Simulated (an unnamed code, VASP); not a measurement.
What HSE06 cost for In14Ga2P16

The system is an interface cell of composition In14Ga2P16. A run at the HSE06 level (32 atoms, 4×3×1 k mesh) took 24 s in the unnamed code, on one NVIDIA GB200 GPU and 8 threads of an Arm Neoverse V2.

Cell: 32 atoms, edges of 3.846, 5.438 and 34.906 Å, angles of 90°. Single point with forces, populations and analysis of states, computed with the unnamed code. Settings: plane waves to 420 eV with PAW; a 4×3×1 k mesh; no spin polarisation. HSE06 took 24 s on one NVIDIA GB200 GPU and 8 threads of an Arm Neoverse V2. Result: gap 0.54 eV, largest force 0.056 eV/Å.

The cell is the same as above. Single point with forces and stress, run with VASP 6.6.1. Settings: plane waves to 400 eV with PAW (Ga_d, In_d, P); a 6×4×1 k mesh; no spin polarisation. PBEsol result: gap 0.06 eV, largest force 0.009 eV/Å.

The HSE06 run was launched with:
    dft run in.yaml --threads 8 --pin off --max-ram 118750MiB --runs-dir r --events-out ev --progress --plain --backend cuda --devices 0, --max-vram 170GiB

Each time is the wall time of a single run on a shared host, where other jobs can slow it. Other jobs may have used the GPU too. The unnamed code was a development build of December 2026, and later builds may differ in speed. Gaps lie between the cell's highest filled and lowest empty level on the k mesh. The results hold for the settings shown, and need not be converged.
